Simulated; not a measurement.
# Timings for CaTi4O9: PBE and r²SCAN

The system is a periodic cell of composition CaTi4O9. A run at the r²SCAN level (28 atoms, 3×3×5 k mesh) took 93 s, on 1 thread of an Intel Xeon Platinum 8259CL (Cascade Lake).

Cell: 28 atoms, space group P4/n, edges of 8.521, 8.521 and 5.231 Å, angles of 90°, 13.57 Å³ per atom. Single points with forces, stress, populations and field gradients, run with an electronic-structure code. Settings: a 3×3×5 k mesh; no spin polarisation. Each run used 1 thread of an Intel Xeon Platinum 8259CL (Cascade Lake).

| Method | Basis | Gap (eV) | Pressure (GPa) | Largest force (eV/Å) | Wall time |
| --- | --- | --- | --- | --- | --- |
| PBE | PAW, 420 eV | 2.66 | −1.2 | 0.344 | 49 s |
| r²SCAN | PAW, 500 eV | 3.05 | −5.0 | 0.709 | 93 s |

No cost ratio is given, since the runs differ in settings.

The r²SCAN run was launched with `dft run input.yaml --threads 1 --pin off --max-ram 2560MiB --backend cpu --events-out ev --progress --plain --runs-dir out`.

Times are wall-clock times, each measured once on a shared host, where other jobs can slow it. The program was a development build of December 2026, and later builds may differ in speed. Gaps are read on the k mesh, which can miss the band edges. Results belong to these settings; their convergence is not shown here.
